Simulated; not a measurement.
# CH4ClSi: results and run times by method

CH4ClSi (SMILES [SiH2+]CCl) has 7 atoms, and is taken here with a charge of +1 and with spin multiplicity 1. A run at the CCSD(T)/def2-TZVPP level (171 basis functions) finished in 23 s, on 2 threads of an Arm Neoverse V1. Every run below took under a minute.

Neighbour distances: C–Cl 1.76 Å, Si–C 1.83 Å, Si–H 1.47 to 1.48 Å, C–H 1.10 Å. Single points, computed with an electronic-structure code. Settings: def2-TZVPP (171 functions). Each run used 2 threads of an Arm Neoverse V1.
- PBE-D4: 1.7 s; energy −789.50715 hartree
- r²SCAN-D4: 4.1 s; energy −789.81288 hartree
- B3LYP-D4: 2.4 s; energy −789.94560 hartree
- PBE0-D4: 2.6 s; energy −789.57803 hartree, HOMO–LUMO gap 4.16 eV
- ωB97M-V: 8.0 s; energy −789.82923 hartree
- CCSD(T) (11 frozen orbitals): 23 s; energy −788.87358 hartree, correlation energy −0.52131 hartree

At the same numerical settings on the same kind of machine, r²SCAN-D4 took about 2.4 times as long as PBE-D4, ωB97M-V about 4.7 times and CCSD(T) about 14 times.

The CCSD(T) run was launched with `dft run in.yaml --threads 2 --pin off --events-out ev --progress --plain --max-ram 4352MiB`.

Times are wall-clock times, each measured once on a host shared with other jobs, which makes it rough. The program was a development build of December 2026, and later builds may differ in speed. Unless noted, its times include a search for a lower state from other starts. The results hold for the settings shown, and need not be converged.
